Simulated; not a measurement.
# The cost of calculations on C4H4BNO2

C4H4BNO2 (SMILES Bc1ocnc1C=O) has 12 atoms, and is taken here as neutral and with spin multiplicity 1. A run at the CCSD(T)/def2-SVP level (132 basis functions) needed 58 s, on 2 threads of an Intel Xeon at 2.5 GHz (Skylake/Cascade Lake). Every run below took under a minute.

Neighbour distances include: C–O 1.21 to 1.38 Å, C–N 1.30 to 1.38 Å, C–C 1.39 to 1.48 Å, B–C 1.53 Å. Single points, run with an electronic-structure code. Hardware for each run: 2 threads of an Intel Xeon at 2.5 GHz (Skylake/Cascade Lake).

| Method | Basis | Energy (hartree) | Correlation energy (hartree) | Wall time | Notes |
| --- | --- | --- | --- | --- | --- |
| MP2 | def2-TZVPP (304 functions) | −384.13319 | −1.36670 | 29 s | 8 frozen orbitals |
| CCSD(T) | def2-SVP (132 functions) | −383.51332 | −1.18943 | 58 s | 8 frozen orbitals |

No cost ratio is given, since the runs differ in settings.

Another geometry was used too. Neighbour distances include: C–O 1.20 to 1.36 Å, C–N 1.29 to 1.37 Å, C–C 1.40 to 1.46 Å, B–C 1.53 Å. Single point, computed with an electronic-structure code. Settings: def2-SVP (132 functions); no search from other starts. r²SCAN-D4 took 4.8 s on 2 threads of an Intel Xeon at 2.5 GHz (Skylake/Cascade Lake). Result: energy −384.34037 hartree, HOMO–LUMO gap 2.66 eV.

The CCSD(T)/def2-SVP run was launched with `dft run input.yaml --threads 2 --pin off --max-ram 5220MiB --events-out events.jsonl --progress --plain --runs-dir runs`.

Each time is the wall time of a single run on a host shared with other jobs, which makes it rough. The times of the program are those of a development build of December 2026. Unless noted, its times include a search for a lower state from other starts. The results hold for the settings shown, and need not be converged.
